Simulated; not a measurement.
# CH9B2NSi at 8 levels of theory: results, times and hardware

CH9B2NSi has 14 atoms, and is taken here as neutral and with spin multiplicity 1. A run at the CCSD(T)/def2-TZVPP level (292 basis functions) took 4.0 min, on 4 threads of an Arm Neoverse V1.

Neighbour distances include: B–Si 1.99 to 2.03 Å, C–N 1.34 Å, B–C 1.50 Å, B–B 1.92 Å. Single points, computed with an electronic-structure code. Hardware for each run: 4 threads of an Arm Neoverse V1.

| Method | Basis | Energy (hartree) | Correlation energy (hartree) | HOMO–LUMO gap (eV) | Dipole (D) | Wall time | Notes |
| --- | --- | --- | --- | --- | --- | --- | --- |
| PBE-D4 | def2-TZVPP (292 functions) | −437.14209 | – | 3.23 | 4.13 | 3.6 s | also forces |
| r²SCAN-D4 | def2-TZVPP (292 functions) | −437.37867 | – | 3.53 | 4.18 | 6.5 s | also forces |
| B3LYP-D4 | def2-TZVPP (292 functions) | −437.54448 | – | 4.55 | 4.15 | 6.5 s | also forces |
| PBE0-D4 | def2-TZVPP (292 functions) | −437.19180 | – | 4.92 | – | 4.0 s |  |
| ωB97X-V | def2-TZVPP (292 functions) | −437.39908 | – | 8.91 | – | 10 s |  |
| B2PLYP | def2-TZVPP (292 functions) | −437.22094 | – | – | – | 8.0 s | 9 frozen orbitals |
| MP2 | def2-QZVPP (568 functions) | −436.67183 | −0.81012 | – | – | 36 s | 9 frozen orbitals |
| CCSD(T) | def2-TZVPP (292 functions) | −436.69719 | −0.85142 | – | – | 4.0 min | 9 frozen orbitals |

With matching settings and hardware, r²SCAN-D4/def2-TZVPP took about 1.8 times as long as PBE-D4/def2-TZVPP, and B3LYP-D4/def2-TZVPP about 1.8 times. No ratio to PBE-D4/def2-TZVPP is drawn for the other higher levels, since the runs differ in settings.

The CCSD(T)/def2-TZVPP run was launched with `dft run in.yaml --threads 4 --pin off --events-out ev --progress --plain --max-ram 10444MiB`.

Each time is the wall time of a single run on a shared host, where other jobs can slow it. The times of the program are those of a development build of December 2026. Unless noted, its times include a search for a lower state from other starts. Results belong to these settings; their convergence is not shown here.
